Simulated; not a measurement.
# C2H6AlB: results and run times by method

C2H6AlB (SMILES [AlH2][B]1CC1) has 10 atoms, and is taken here as neutral and with spin multiplicity 3, which need not be its ground state. A run at the PBE0-DH/aug-cc-pVDZ level (150 basis functions) finished in 50 s, on 2 threads of an Arm Neoverse V1. Every run below took under a minute.

Neighbour distances include: Al–B 2.07 Å, C–C 1.51 Å, B–C 1.55 Å, Al–H 1.59 Å. Single points, run with an electronic-structure code. Settings: unrestricted. Each one ran with 2 threads of an Arm Neoverse V1.
- RPBE-D4 (def2-SVP, 90 functions): 13 s; energy −346.77162 hartree
- PBE0-DH (aug-cc-pVDZ, 150 functions; 8 frozen orbitals; also forces): 50 s; energy −346.63640 hartree

No ratio is drawn from the two times, since the runs differ in settings.

The PBE0-DH/aug-cc-pVDZ run was launched with `dft run in.yaml --threads 2 --pin off --events-out ev --progress --plain --max-ram 4352MiB`.

Each time is the wall time of a single run on a shared host, where other jobs can slow it. The program was a development build of December 2026, and later builds may differ in speed. Unless noted, its times include a search for a lower state from other starts. Results belong to these settings; their convergence is not shown here.
